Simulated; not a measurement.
# RbTe at 3 levels of theory: results, times and hardware

The system is a crystal of composition RbTe. A run at the HSE06 level (8 atoms, 2×2×3 k mesh) needed 5.1 s, on one NVIDIA GB300 GPU and 8 threads of an Arm Neoverse V2.

Cell: 8 atoms, space group Pbam, edges of 5.883, 11.191 and 4.897 Å, angles of 90°, 40.30 Å³ per atom. Single points, computed with an electronic-structure code. Settings: no spin polarisation.

| Method | Basis | k mesh | Gap (eV) | Pressure (GPa) | Largest force (eV/Å) | Wall time | Hardware | Notes |
| --- | --- | --- | --- | --- | --- | --- | --- | --- |
| PBE | PAW, 420 eV | 4×2×4 | 0.90 | 0.5 | 0.103 | 22 s | 1 thread, Intel Xeon Platinum 8488C (Sapphire Rapids) | also forces and stress |
| r²SCAN | PAW, 500 eV | 4×2×4 | 1.19 | 0.0 | 0.043 | 36 s | 1 thread, virtual AMD Turin (Zen 5) | also forces and stress |
| HSE06 | PAW, 420 eV | 2×2×3 | – | – | – | 5.1 s | 1 × NVIDIA GB300 + 8 threads, Arm Neoverse V2 |  |

No ratio to PBE is drawn for r²SCAN or HSE06, since the runs differ in hardware and settings.

The starting cell is the same as above. Relaxations of cell and atoms, computed with an electronic-structure code. Settings: a 6×4×6 k mesh; no spin polarisation. Each one ran with 1 thread of an Arm Neoverse V2.

| Method | Basis | Relaxed volume (Å³/atom) | Gap (eV) | Wall time |
| --- | --- | --- | --- | --- |
| PBE | PAW, 420 eV | 41.47 | 0.85 | 3.1 min |
| r²SCAN | PAW, 500 eV | 40.28 | 1.17 | 5.1 min |

No cost ratio is given, since the runs differ in settings.

The HSE06 run was launched with `dft run input.yaml --threads 8 --backend cuda --devices 1 --events-out ev --progress --plain --runs-dir out`.

Times are wall-clock times, each measured once, in some cases on a host shared with other jobs. The times of the program are those of a development build of December 2026. Gaps are read on the k mesh, which can miss the band edges. The results hold for the settings shown, and need not be converged.
